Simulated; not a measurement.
# The cost of calculations on Ge13Te12

The system is a supercell of composition Ge13Te12. A run at the PBE0 level (25 atoms, 1×1×1 shifted k mesh) finished in 4.4 min, on 8 threads of an Arm Neoverse V1, building on an earlier run. Every run below took under five minutes.

Cell: 25 atoms, edges of 8.454, 8.454 and 10.941 Å, angles of 90°, 90° and 120°, 27.09 Å³ per atom. Single points with forces, computed with an electronic-structure code. Settings: plane waves to 420 eV with PAW (an earlier set); a 1×1×1 shifted k mesh; spin-polarised; total moment held; started from an earlier run. Each run used 8 threads of an Arm Neoverse V1.

| Method | Gap (eV) | Largest force (eV/Å) | Net moment (μB) | Wall time | Notes |
| --- | --- | --- | --- | --- | --- |
| PBE | 0.05 | 0.016 | 2.00 | 9.3 s | also populations, field gradients and analysis of states |
| PBE0 | – | 0.239 | – | 4.4 min |  |

No cost ratio is given, since the runs differ in settings. At one k point in this cell, the results of PBE0 may be off.

The PBE0 run was launched with `dft run input.yaml --threads 8 --pin off --max-ram 18841MiB --backend cpu --events-out ev --progress --plain --runs-dir out`.

Each time is the wall time of a single run on a shared host, where other jobs can slow it. The times of the program are those of a development build of December 2026. With spin, its times can include a search for a lower state. Gaps lie between the cell's highest filled and lowest empty level on the k mesh. The 1×1×1 mesh is coarse, and a denser one would cost more. Results belong to these settings; their convergence is not shown here.
